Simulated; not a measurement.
# How long does HSE06 take for InAl3Sb4?

The system is a crystal of composition InAl3Sb4. A run at the HSE06 level (8 atoms, 4×4×2 k mesh) took 96 s, on one NVIDIA H100 GPU and 2 threads of an AMD EPYC 7R13 (Zen 3). Every run below took under five minutes.

Cell: 8 atoms, space group P-4m2, edges of 4.433, 4.433 and 12.537 Å, angles of 90°, 30.79 Å³ per atom. Single points with forces, stress and bands on a path, computed with an electronic-structure code. Settings: no spin polarisation.

| Method | Basis | k mesh | Gap (eV) | Pressure (GPa) | Largest force (eV/Å) | Wall time | Hardware |
| --- | --- | --- | --- | --- | --- | --- | --- |
| PBE | PAW, 420 eV | 6×6×2 | 0.91 | 1.3 | 0.054 | 24 s | 2 threads, AMD EPYC 7R13 (Zen 3) |
| r²SCAN | PAW, 500 eV | 6×6×2 | 1.29 | 0.0 | 0.001 | 18 s | 2 threads, AMD EPYC 7R13 (Zen 3) |
| HSE06 | PAW, 420 eV | 4×4×2 | 1.57 | −0.2 | 0.006 | 96 s | 1 × NVIDIA H100 + 2 threads, AMD EPYC 7R13 (Zen 3) |
| PBE0 | PAW, 420 eV | 4×4×2 | 2.19 | −0.3 | 0.014 | 68 s | 1 × NVIDIA H100 + 2 threads, AMD EPYC 7R13 (Zen 3) |

No ratio to PBE is drawn for r²SCAN, HSE06 or PBE0, since the runs differ in hardware or settings.

Starting cell: 8 atoms, space group P-4m2, edges of 4.472, 4.472 and 12.640 Å, angles of 90°, 31.60 Å³ per atom. Relaxation of cell and atoms, computed with an electronic-structure code. Settings: plane waves to 500 eV with PAW; a 6×6×2 k mesh; no spin polarisation. r²SCAN took 71 s on 2 threads of an AMD EPYC 7R13 (Zen 3). Result: relaxed volume 30.79 Å³/atom, gap 1.29 eV.

The r²SCAN (relaxation) run was launched with `dft run input.yaml --threads 2 --pin off --max-ram 29491MiB --backend cpu --events-out ev --progress --plain --runs-dir out`.

Times are wall-clock times, each measured once on a host shared with other jobs, which makes it rough. Other jobs may have used the GPU too. The program was a development build of December 2026, and later builds may differ in speed. Gaps are read on the k mesh, which can miss the band edges. Results belong to these settings; their convergence is not shown here.
